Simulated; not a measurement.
# LiMgBH: results and run times by method

LiMgBH (SMILES [Li][Mg][BH]) has 4 atoms, and is taken here as neutral and with spin multiplicity 2. A run at the CCSD(T)/def2-TZVPP level (96 basis functions) finished in 36 s, on 1 thread of an Intel Xeon at 2.5 GHz (Skylake/Cascade Lake). Every run below took under a minute.

Neighbour distances: Mg–B 2.25 Å, Li–Mg 2.79 Å, B–H 1.22 Å. Single points, computed with an electronic-structure code. Settings: unrestricted. Hardware for each run: 1 thread of an Intel Xeon at 2.5 GHz (Skylake/Cascade Lake).
- PBE0 (def2-TZVPD, 98 functions; also forces): 9.0 s; energy −232.75808 hartree, dipole 5.58 D
- CCSD(T) (def2-TZVPP, 96 functions; 2 frozen orbitals): 36 s; energy −232.57393 hartree, correlation energy −0.34945 hartree

No cost ratio is given, since the runs differ in settings.

Another geometry was used too. Neighbour distances: Mg–B 2.15 Å, Li–Mg 2.64 Å, B–H 1.21 Å. Single point, computed with an electronic-structure code. Settings: def2-SVP (46 functions); unrestricted; no search from other starts. r²SCAN-D4 took 6.9 s on 1 thread of an Intel Xeon at 2.5 GHz (Skylake/Cascade Lake). Result: energy −232.74302 hartree.

⟨S²⟩ of the unrestricted determinant reaches 0.99, against 0.75 for a pure spin state.

The CCSD(T)/def2-TZVPP run was launched with `dft run input.yaml --threads 1 --pin off --max-ram 2610MiB --events-out events.jsonl --progress --plain --runs-dir runs`.

Each time is the wall time of a single run on a shared host, where other jobs can slow it. The times of the program are those of a development build of December 2026. Unless noted, its times include a search for a lower state from other starts. Results belong to these settings; their convergence is not shown here.
